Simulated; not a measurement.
CuAsH4S at 10 levels of theory: results, times and hardware

CuAsH4S has 7 atoms, and is taken here as neutral and with spin multiplicity 1. A run at the CCSD(T)/def2-TZVPP level (210 basis functions) finished in 96 s, on 4 threads of an Arm Neoverse V2, building on an earlier run. Every run below took under five minutes.

Neighbour distances: Cu–As 2.31 Å, Cu–S 2.16 Å, As–H 1.52 Å, S–H 1.36 Å. Single points, computed with an electronic-structure code. Settings: no search from other starts; started from an earlier run. Each one ran with 4 threads of an Arm Neoverse V2.

Method     Basis                       Energy (hartree)  Correlation energy (hartree)  HOMO–LUMO gap (eV)  Dipole (D)  Wall time  Notes
BLYP-D4    def2-TZVP (154 functions)   −4277.19914       –                             2.98                –           1.7 s
PBE-D4     def2-TZVP (154 functions)   −4276.30275       –                             3.03                –           1.2 s
r²SCAN-D4  def2-TZVP (154 functions)   −4277.00428       –                             3.39                6.90        3.5 s      also forces
HF         def2-TZVP (154 functions)   −4273.03021       –                             9.92                –           2.0 s
HSE06-D4   def2-TZVP (154 functions)   −4276.38548       –                             4.09                –           1.9 s
PBE0-D4    def2-TZVP (154 functions)   −4276.39491       –                             4.87                –           3.1 s
ωB97X-V    def2-TZVP (154 functions)   −4276.62027       –                             9.11                –           6.0 s
MP2        def2-TZVP (154 functions)   −4273.93731       −0.90706                      –                   –           3.0 s      23 frozen orbitals
RPA@PBE    def2-TZVP (154 functions)   −4274.24522       −1.30182                      –                   –           3.6 s      23 frozen orbitals
CCSD(T)    def2-TZVPP (210 functions)  −4274.03619       −1.00295                      –                   –           96 s       23 frozen orbitals

No ratio to PBE-D4/def2-TZVP is drawn for the higher levels, because of different settings or a start from an earlier run.

The CCSD(T)/def2-TZVPP run was launched with:
    dft run in.yaml --threads 4 --pin off --events-out ev --progress --plain --max-ram 3916MiB

Times are wall-clock times, each measured once on a host shared with other jobs, which makes it rough. The program was a development build of December 2026, and later builds may differ in speed. Results belong to these settings; their convergence is not shown here.
